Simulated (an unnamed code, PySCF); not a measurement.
C2H4FNO: results and run times by method

C2H4FNO (SMILES NC1(F)CO1) has 9 atoms, and is taken here as neutral and with spin multiplicity 1. A run at the CCSD(T)/def2-QZVPP level (405 basis functions) took 23 s in the unnamed code, on one NVIDIA H100 GPU and 2 threads of an AMD EPYC 7R13 (Zen 3).

Neighbour distances include: C–F 1.35 Å, C–O 1.39 to 1.45 Å, C–N 1.40 Å, C–C 1.45 Å. Single points, run with the unnamed code.

Method     Basis                       Energy (hartree)  Correlation energy (hartree)  HOMO–LUMO gap (eV)  Dipole (D)  Wall time  Hardware                                            Notes
PBE-D4     def2-TZVPP (211 functions)  −308.20108        –                             6.33                1.96        2.7 s      2 threads, AMD EPYC 7R13 (Zen 3)                    also forces
r²SCAN-D4  def2-TZVPP (211 functions)  −308.37853        –                             7.46                2.03        4.8 s      2 threads, AMD EPYC 7R13 (Zen 3)                    also forces
B3LYP-D4   def2-TZVPP (211 functions)  −308.53744        –                             8.12                2.08        4.0 s      2 threads, AMD EPYC 7R13 (Zen 3)                    also forces
PBE0-D4    def2-TZVPP (211 functions)  −308.20623        –                             8.75                –           3.1 s      2 threads, AMD EPYC 7R13 (Zen 3)
ωB97M-V    def2-TZVPP (211 functions)  −308.43317        –                             12.53               2.08        9.5 s      2 threads, AMD EPYC 7R13 (Zen 3)                    also forces
B2PLYP     def2-TZVPP (211 functions)  −308.31469        –                             –                   –           5.5 s      2 threads, AMD EPYC 7R13 (Zen 3)                    5 frozen orbitals
CCSD(T)    def2-TZVPP (211 functions)  −307.97642        −1.07564                      –                   –           7.0 s      1 × NVIDIA H100 + 2 threads, AMD EPYC 7R13 (Zen 3)  5 frozen orbitals
CCSD(T)    def2-QZVPP (405 functions)  −308.06422        −1.14958                      –                   –           23 s       1 × NVIDIA H100 + 2 threads, AMD EPYC 7R13 (Zen 3)  5 frozen orbitals

With matching settings and hardware, r²SCAN-D4/def2-TZVPP took about 1.8 times as long as PBE-D4/def2-TZVPP, and ωB97M-V/def2-TZVPP about 3.5 times. No ratio to PBE-D4/def2-TZVPP is drawn for some of the others, since the runs differ in hardware or settings.

Another geometry was used too. Neighbour distances include: C–F 1.35 Å, C–O 1.37 to 1.45 Å, C–N 1.40 Å, C–C 1.46 Å. Single points, computed with PySCF 2.14.0. Each one ran with 1 thread of an Intel Xeon at 2.5 GHz (Skylake/Cascade Lake).

Method  Basis                      Energy (hartree)  Correlation energy (hartree)  HOMO–LUMO gap (eV)  Dipole (D)  Notes
BLYP    6-31G (53 functions)       −308.20598        –                             6.84                3.81        also forces
HF      def2-SVP (90 functions)    −306.52776        –                             15.89               3.98        also forces
PBE0    def2-SVP (90 functions)    −307.83727        –                             9.19                3.46        also forces
CCSD    6-311+G** (134 functions)  −307.74822        −0.89270                      –                   –           5 frozen orbitals

No ratio to BLYP/6-31G is drawn for PBE0/def2-SVP or CCSD/6-311+G**, since the runs differ in settings. A busy host probably lengthened the runs of BLYP/6-31G and PBE0/def2-SVP.

Neighbour distances at the start include: C–F 1.36 Å, C–O 1.38 to 1.42 Å, C–N 1.40 Å, C–C 1.46 Å. Geometry optimisation, run with the unnamed code. Settings: def2-TZVP (179 functions). PBE0-D4 took 14 s on one NVIDIA H100 GPU and 2 threads of an AMD EPYC 7R13 (Zen 3). Result: energy −308.20381 hartree, dipole 2.08 D.

The CCSD(T)/def2-QZVPP run was launched with:
    dft run in.yaml --threads 2 --pin off --events-out ev --progress --plain --max-ram 32768MiB --backend cuda --devices 0, --max-vram 18GiB

Each time is the wall time of a single run on a shared host, where other jobs can slow it. Other jobs may have used the GPU too. The times of the unnamed code are those of a development build of December 2026. Unless noted, its times include a search for a lower state from other starts. The results hold for the settings shown, and need not be converged.
